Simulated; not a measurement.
# The cost of calculations on GaSiNH6F

GaSiNH6F (SMILES [F][GaH][NH2+][SiH3]) has 10 atoms, and is taken here with a charge of +1 and with spin multiplicity 1. A run at the r²SCAN-D4/def2-SVP level (108 basis functions) needed 8.5 s, on 1 thread of an Intel Xeon at 2.5 GHz (Skylake/Cascade Lake). Every run below took under ten seconds.

Neighbour distances include: Ga–F 1.71 Å, Ga–N 2.04 Å, Si–N 1.90 Å, Ga–H 1.51 Å. Single points, run with an electronic-structure code. Hardware for each run: 1 thread of an Intel Xeon at 2.5 GHz (Skylake/Cascade Lake).

| Method | Basis | Energy (hartree) | HOMO–LUMO gap (eV) | Wall time | Notes |
| --- | --- | --- | --- | --- | --- |
| r²SCAN-D4 | def2-SVP (108 functions) | −2371.79152 | 6.72 | 8.5 s | no search from other starts |
| HF | STO-3G (43 functions) | −2341.66825 | – | 2.9 s |  |

No cost ratio is given, since the runs differ in settings. A busy host probably lengthened the runs of r²SCAN-D4/def2-SVP and HF/STO-3G.

The r²SCAN-D4/def2-SVP run was launched with `dft run input.yaml --threads 1 --pin off --max-ram 2610MiB --events-out events.jsonl --progress --plain --runs-dir runs`.

Times are wall-clock times, each measured once on a shared host, where other jobs can slow it. The times of the program are those of a development build of December 2026. Unless noted, its times include a search for a lower state from other starts. The results hold for the settings shown, and need not be converged.
